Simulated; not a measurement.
# The cost of calculations on CV

CV has 2 atoms, and is taken here as neutral and with spin multiplicity 6, which need not be its ground state. A run at the CCSDT(Q)/def2-TZVPP level (95 basis functions) took 27 s, on one NVIDIA H100 GPU and 2 threads of an AMD EPYC 7R13 (Zen 3). Every run below took under a minute.

Neighbour distances: V–C 1.64 Å. Single points, run with an electronic-structure code. Settings: def2-TZVPP (95 functions).

| Method | Energy (hartree) | Correlation energy (hartree) | Wall time | Hardware | Notes |
| --- | --- | --- | --- | --- | --- |
| PBE | −981.59129 | – | 3.9 s | 1 × NVIDIA H100 + 2 threads, AMD EPYC 7R13 (Zen 3) | unrestricted |
| r²SCAN | −981.81276 | – | 5.5 s | 1 × NVIDIA H100 + 2 threads, AMD EPYC 7R13 (Zen 3) | unrestricted |
| HF | −980.54126 | – | 22 s | 1 thread, AMD EPYC 7R13 (Zen 3) | unrestricted |
| B3LYP | −981.87233 | – | 1.7 s | 1 × NVIDIA H100 + 2 threads, AMD EPYC 7R13 (Zen 3) | unrestricted |
| PBE0 | −981.59858 | – | 1.6 s | 1 × NVIDIA H100 + 2 threads, AMD EPYC 7R13 (Zen 3) | unrestricted |
| ωB97M-V | −981.76323 | – | 3.3 s | 1 × NVIDIA H100 + 2 threads, AMD EPYC 7R13 (Zen 3) | unrestricted |
| B2PLYP | −981.55116 | – | 2.1 s | 1 × NVIDIA H100 + 2 threads, AMD EPYC 7R13 (Zen 3) | 10 frozen orbitals; unrestricted |
| RPA@PBE | −980.94150 | −0.46155 | 5.5 s | 1 × NVIDIA H100 + 2 threads, AMD EPYC 7R13 (Zen 3) | 10 frozen orbitals; unrestricted |
| CCSD(T) | −980.80157 | −0.28144 | 23 s | 1 × NVIDIA H100 + 2 threads, AMD EPYC 7R13 (Zen 3) | 10 frozen orbitals; restricted open-shell |
| CCSDT(Q) | −980.80483 | −0.28470 | 27 s | 1 × NVIDIA H100 + 2 threads, AMD EPYC 7R13 (Zen 3) | 10 frozen orbitals; restricted open-shell |

No ratio to PBE is drawn for the higher levels, because of different settings or searches for a lower state. ⟨S²⟩ of the unrestricted determinant reaches 9.29, against 8.75 for a pure spin state. CCSDT(Q) lies 3.26 millihartree below CCSD(T). The T1 diagnostic reaches 0.075, so coupled cluster is less dependable here than usual.

The CCSDT(Q) run was launched with `dft run in.yaml --threads 2 --pin off --events-out ev --progress --plain --max-ram 16896MiB --backend cuda --devices 0, --max-vram 18GiB`.

Each time is the wall time of a single run on a host shared with other jobs, which makes it rough. Other jobs may have used the GPU too. The program was a development build of December 2026, and later builds may differ in speed. Unless noted, its times include a search for a lower state from other starts. The results hold for the settings shown, and need not be converged.
